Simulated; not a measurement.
# How long does PBE0 take for CH6Si2Te?

CH6Si2Te (SMILES C1[SiH2][Te][SiH2]1) has 10 atoms, and is taken here as neutral and with spin multiplicity 3, which need not be its ground state. A run at the PBE0/def2-TZVPD level (236 basis functions) took 37 s, on 2 threads of an Intel Xeon at 2.7 GHz. Every run below took under a minute.

Neighbour distances: Si–Te 2.53 Å, Si–C 1.90 Å, Si–H 1.49 Å, C–H 1.10 Å. Single point, run with an electronic-structure code. Settings: def2-TZVPD (236 functions); unrestricted; core potential. PBE0 took 37 s on 2 threads of an Intel Xeon at 2.7 GHz. Result: energy −888.38908 hartree.

Another geometry was used too. Neighbour distances: Si–Te 2.51 Å, Si–C 1.91 Å, Si–H 1.46 Å, C–H 1.09 Å. Single point, computed with an electronic-structure code. Settings: def2-SVP (106 functions); unrestricted; no search from other starts; core potential. r²SCAN-D4 took 6.0 s on 2 threads of an Intel Xeon at 2.7 GHz. Result: energy −888.42967 hartree.

The PBE0/def2-TZVPD run was launched with `dft run input.yaml --threads 2 --pin off --max-ram 4350MiB --events-out events.jsonl --progress --plain --runs-dir runs`.

Each time is the wall time of a single run on a shared host, where other jobs can slow it. The times of the program are those of a development build of December 2026. Unless noted, its times include a search for a lower state from other starts. Results belong to these settings; their convergence is not shown here.
